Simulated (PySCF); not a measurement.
# C6H9BrF2: results and run times by method

C6H9BrF2 (SMILES CC1(CF)CC1(Br)CF) has 18 atoms, and is taken here as neutral and with spin multiplicity 1. A run at the B3LYP/def2-SVP level (189 basis functions) took 12 s in PySCF, on 1 thread of an Intel Xeon 6975P-C (Granite Rapids).

Neighbour distances: C–Br 1.94 Å, C–F 1.37 Å, C–C 1.49 to 1.52 Å, C–H 1.08 to 1.10 Å. NMR calculation, run with PySCF 2.14.0 (with in-house routines). Settings: def2-SVP (189 functions); density fitting. LC-ωPBE took 46 s on 1 thread of an Intel Xeon 6975P-C (Granite Rapids). Result: mean C shielding 156.3 ppm, mean H shielding 29.09 ppm, HOMO–LUMO gap 12.69 eV.

Another geometry was used too. Neighbour distances: C–Br 1.94 Å, C–F 1.37 Å, C–C 1.50 to 1.52 Å, C–H 1.08 to 1.10 Å. Single point, run with PySCF 2.14.0 (with in-house routines). Settings: def2-SVP (189 functions); density fitting. B3LYP took 12 s on 1 thread of an Intel Xeon 6975P-C (Granite Rapids). Result: energy −3007.24342 hartree, HOMO–LUMO gap 7.06 eV, dipole 1.81 D.

Each time is the wall time of a single run on a host shared with other jobs, which makes it rough. Results belong to these settings; their convergence is not shown here.
